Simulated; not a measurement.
C4H9BeCl: results and run times by method

C4H9BeCl (SMILES CC[CH](C)[Be][Cl]) has 15 atoms, and is taken here as neutral and with spin multiplicity 1. A run at the r²SCAN-D4/def2-SVP level (128 basis functions) took 2.9 s, on 2 threads of an Arm Neoverse V1.

Neighbour distances: Be–Cl 1.76 Å, C–C 1.52 to 1.54 Å, Be–C 1.76 Å, C–H 1.09 to 1.10 Å. Single points, run with an electronic-structure code. Each run used 2 threads of an Arm Neoverse V1.

Method     Basis                     Energy (hartree)  Wall time  Notes
r²SCAN-D4  def2-SVP (128 functions)  −632.44241        2.9 s      no search from other starts
HF         STO-3G (43 functions)     −623.98874        0.24 s

No cost ratio is given, since the runs differ in settings.

The r²SCAN-D4/def2-SVP run was launched with:
    dft run input.yaml --threads 2 --pin off --max-ram 4350MiB --events-out events.jsonl --progress --plain --runs-dir runs

Times are wall-clock times, each measured once on a host shared with other jobs, which makes it rough. The program was a development build of December 2026, and later builds may differ in speed. Unless noted, its times include a search for a lower state from other starts. Results belong to these settings; their convergence is not shown here.
